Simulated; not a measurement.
# What PBE and CCSD(T) cost for AlH3Te

AlH3Te has 5 atoms, and is taken here as neutral and with spin multiplicity 1. A run at the CCSD(T)/def2-TZVPP level (134 basis functions) took 14 s, on 2 threads of an Arm Neoverse V1. Every run below took under a minute.

Neighbour distances: Al–Te 2.98 Å, Te–H 1.65 to 1.67 Å, Al–H 1.69 Å. Single points, run with an electronic-structure code. Settings: def2-TZVPP (134 functions); core potential. Each run used 2 threads of an Arm Neoverse V1.

| Method | Energy (hartree) | Correlation energy (hartree) | HOMO–LUMO gap (eV) | Wall time | Notes |
| --- | --- | --- | --- | --- | --- |
| PBE-D4 | −512.05727 | – | – | 1.2 s |  |
| r²SCAN-D4 | −512.27211 | – | – | 2.6 s |  |
| B3LYP-D4 | −512.32674 | – | – | 1.4 s |  |
| PBE0-D4 | −512.09705 | – | 3.87 | 1.4 s |  |
| ωB97M-V | −512.14477 | – | – | 5.5 s |  |
| CCSD(T) | −511.18078 | −0.57172 | – | 14 s | 9 frozen orbitals |

On like hardware and at like settings, r²SCAN-D4 took about 2.1 times as long as PBE-D4, ωB97M-V about 4.6 times and CCSD(T) about 12 times.

The CCSD(T) run was launched with `dft run in.yaml --threads 2 --pin off --events-out ev --progress --plain --max-ram 4352MiB`.

Each time is the wall time of a single run on a shared host, where other jobs can slow it. The times of the program are those of a development build of December 2026. Unless noted, its times include a search for a lower state from other starts. Results belong to these settings; their convergence is not shown here.
